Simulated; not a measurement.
SnO2: results and run times by method

SnO2 has 3 atoms, and is taken here as neutral and with spin multiplicity 3, which need not be its ground state. A run at the CCSD(T)/def2-TZVPP level (112 basis functions) finished in 18 s, on 2 threads of an Arm Neoverse V2, building on an earlier run. Every run below took under a minute.

Neighbour distances: Sn–O 1.99 Å. Single points, run with an electronic-structure code. Settings: unrestricted; no search from other starts. Each one ran with 2 threads of an Arm Neoverse V2.

Method      Basis                       Energy (hartree)  Correlation energy (hartree)  Wall time  Notes
BLYP-D4     def2-TZVP (112 functions)   −364.66932        –                             1.6 s      core potential; started from an earlier run
PBE-D4      def2-TZVP (112 functions)   −364.56439        –                             1.6 s      core potential; started from an earlier run
r²SCAN-D4   def2-TZVP (112 functions)   −364.72013        –                             4.2 s      core potential; started from an earlier run
HF          STO-3G (37 functions)       −6110.93412       –                             0.35 s
HSE06-D4    def2-TZVP (112 functions)   −364.54294        –                             4.2 s      core potential; started from an earlier run
r²SCAN0-D4  def2-TZVP (112 functions)   −364.66147        –                             9.5 s      core potential; started from an earlier run
ωB97M-V     def2-TZVP (112 functions)   −364.61572        –                             18 s       core potential; started from an earlier run
B2PLYP      def2-TZVP (112 functions)   −364.40167        –                             4.2 s      6 frozen orbitals; core potential; started from an earlier run
MP2         def2-TZVP (112 functions)   −363.76021        −0.67146                      1.4 s      6 frozen orbitals; core potential; started from an earlier run
RPA@PBE     def2-TZVP (112 functions)   −364.08167        −1.13490                      2.8 s      6 frozen orbitals; core potential; started from an earlier run
CCSD(T)     def2-TZVPP (112 functions)  −363.80125        −0.71250                      18 s       6 frozen orbitals; core potential; started from an earlier run

No ratio to PBE-D4/def2-TZVP is drawn for the higher levels, because of different settings or a start from an earlier run.

The CCSD(T)/def2-TZVPP run was launched with:
    dft run in.yaml --threads 2 --pin off --events-out ev --progress --plain --max-ram 4352MiB

Times are wall-clock times, each measured once on a host shared with other jobs, which makes it rough. The program was a development build of December 2026, and later builds may differ in speed. Results belong to these settings; their convergence is not shown here.
